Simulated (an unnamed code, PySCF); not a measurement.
# C6H6BrN: results and run times by method

C6H6BrN (SMILES Nc1cccc(Br)c1) has 14 atoms, and is taken here as neutral and with spin multiplicity 1. A run at the CCSD(T)/def2-SVP level (160 basis functions) needed 82 s in the unnamed code, on 4 threads of an Arm Neoverse V1.

Neighbour distances include: C–Br 1.91 Å, C–N 1.38 Å, C–C 1.39 to 1.41 Å, N–H 1.01 Å. Single points, computed with the unnamed code. Each one ran with 4 threads of an Arm Neoverse V1.

| Method | Basis | Energy (hartree) | Correlation energy (hartree) | Wall time | Notes |
| --- | --- | --- | --- | --- | --- |
| MP2 | def2-TZVPP (349 functions) | −2859.10360 | −1.43313 | 17 s | 16 frozen orbitals |
| CCSD(T) | def2-SVP (160 functions) | −2858.30592 | −1.26581 | 82 s | 16 frozen orbitals |

No cost ratio is given, since the runs differ in settings.

Another geometry was used too. Neighbour distances include: C–Br 1.89 Å, C–N 1.38 Å, C–C 1.39 to 1.41 Å, N–H 1.01 Å. TDDFT calculation with polarisability, computed with PySCF 2.14.0 (with in-house routines). Settings: def2-SVPD (229 functions); density fitting; continuum solvent, chloroform; PBE0 (6 singlets). Result: lowest singlet excitation 4.62 eV, HOMO–LUMO gap 5.66 eV.

Another geometry was used too. Neighbour distances include: C–Br 1.91 Å, C–N 1.37 Å, C–C 1.38 to 1.40 Å, N–H 1.01 Å. Single point, run with the unnamed code. Settings: def2-SVP (160 functions); no search from other starts. r²SCAN-D4 took 3.3 s on 4 threads of an Arm Neoverse V1. Result: energy −2860.47169 hartree.

The CCSD(T)/def2-SVP run was launched with `dft run input.yaml --threads 4 --pin off --max-ram 7830MiB --events-out events.jsonl --progress --plain --runs-dir runs`.

Times are wall-clock times, each measured once on a shared host, where other jobs can slow it. The times of the unnamed code are those of a development build of December 2026. Unless noted, its times include a search for a lower state from other starts. Results belong to these settings; their convergence is not shown here.
